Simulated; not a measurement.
# How long does r²SCAN take for CHLiSi?

CHLiSi (SMILES [Li][Si]#C) has 4 atoms, and is taken here as neutral and with spin multiplicity 1. A run at the r²SCAN-D4/def2-SVP level (46 basis functions) needed 0.88 s, on 1 thread of an Arm Neoverse V2.

Neighbour distances: Si–C 1.69 Å, Li–Si 2.40 Å, C–H 1.07 Å. Single points, computed with an electronic-structure code. Hardware for each run: 1 thread of an Arm Neoverse V2.

| Method | Basis | Energy (hartree) | Wall time | Notes |
| --- | --- | --- | --- | --- |
| r²SCAN-D4 | def2-SVP (46 functions) | −335.42186 | 0.88 s | no search from other starts |
| HF | STO-3G (20 functions) | −330.71507 | 0.10 s |  |

No ratio is drawn from the two times, since the runs differ in settings.

The r²SCAN-D4/def2-SVP run was launched with `dft run input.yaml --threads 1 --pin off --max-ram 2610MiB --events-out events.jsonl --progress --plain --runs-dir runs`.

Each time is the wall time of a single run on a shared host, where other jobs can slow it. The program was a development build of December 2026, and later builds may differ in speed. Unless noted, its times include a search for a lower state from other starts. The results hold for the settings shown, and need not be converged.
